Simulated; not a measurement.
# How long does CCSD(T) take for B3As3?

B3As3 has 6 atoms, and is taken here as neutral and with spin multiplicity 5, which need not be its ground state. A run at the CCSD(T)/def2-SVP level (138 basis functions) took 2.0 min, on 4 threads of an Arm Neoverse V2, building on an earlier run. Every run below took under five minutes.

Neighbour distances: B–As 1.95 to 2.05 Å, B–B 1.65 to 1.79 Å. Single points, run with an electronic-structure code. Settings: unrestricted; no search from other starts; started from an earlier run. Hardware for each run: 4 threads of an Arm Neoverse V2.

| Method | Basis | Energy (hartree) | Correlation energy (hartree) | Wall time | Notes |
| --- | --- | --- | --- | --- | --- |
| PBE-D4 | def2-TZVP (237 functions) | −6781.00220 | – | 7.0 s |  |
| B97M-V | def2-TZVP (237 functions) | −6780.90506 | – | 30 s |  |
| r²SCAN-D4 | def2-TZVP (237 functions) | −6782.04132 | – | 18 s |  |
| PBE0-D4 | def2-TZVP (237 functions) | −6781.19862 | – | 22 s |  |
| B2PLYP | def2-TZVP (237 functions) | −6780.90561 | – | 18 s | 30 frozen orbitals |
| MP2 | def2-TZVP (237 functions) | −6777.57888 | −0.98644 | 13 s | 30 frozen orbitals |
| CCSD(T) | def2-SVP (138 functions) | −6776.60001 | −0.92064 | 2.0 min | 30 frozen orbitals |

No ratio to PBE-D4/def2-TZVP is drawn for the higher levels, because of different settings or a start from an earlier run. ⟨S²⟩ of the unrestricted determinant reaches 6.23, against 6.00 for a pure spin state.

The CCSD(T)/def2-SVP run was launched with `dft run in.yaml --threads 4 --pin off --events-out ev --progress --plain --max-ram 4787MiB`.

Times are wall-clock times, each measured once on a host shared with other jobs, which makes it rough. The program was a development build of December 2026, and later builds may differ in speed. The results hold for the settings shown, and need not be converged.
